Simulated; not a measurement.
# How long does r²SCAN take for Ga4Bi3P?

The system is a crystal of composition Ga4Bi3P. A run at the r²SCAN level (8 atoms, 6×4×4 k mesh) needed 60 s, on 2 threads of an Arm Neoverse V1. Every run below took under five minutes.

Cell: 8 atoms, space group Pmm2, edges of 4.313, 8.696 and 6.116 Å, angles of 90°, 28.67 Å³ per atom. Single points with forces, stress and bands on a path, run with an electronic-structure code. Settings: a 6×4×4 k mesh; no spin polarisation. Hardware for each run: 2 threads of an Arm Neoverse V1.

| Method | Basis | Gap (eV) | Pressure (GPa) | Largest force (eV/Å) | Wall time |
| --- | --- | --- | --- | --- | --- |
| PBE | PAW, 420 eV | none | 2.0 | 0.090 | 31 s |
| r²SCAN | PAW, 500 eV | none | 0.0 | 0.002 | 60 s |

No ratio is drawn from the two times, since the runs differ in settings.

The r²SCAN run was launched with `dft run input.yaml --threads 2 --pin off --max-ram 3686MiB --backend cpu --events-out ev --progress --plain --runs-dir out`.

Times are wall-clock times, each measured once on a shared host, where other jobs can slow it. The times of the program are those of a development build of December 2026. The results hold for the settings shown, and need not be converged.
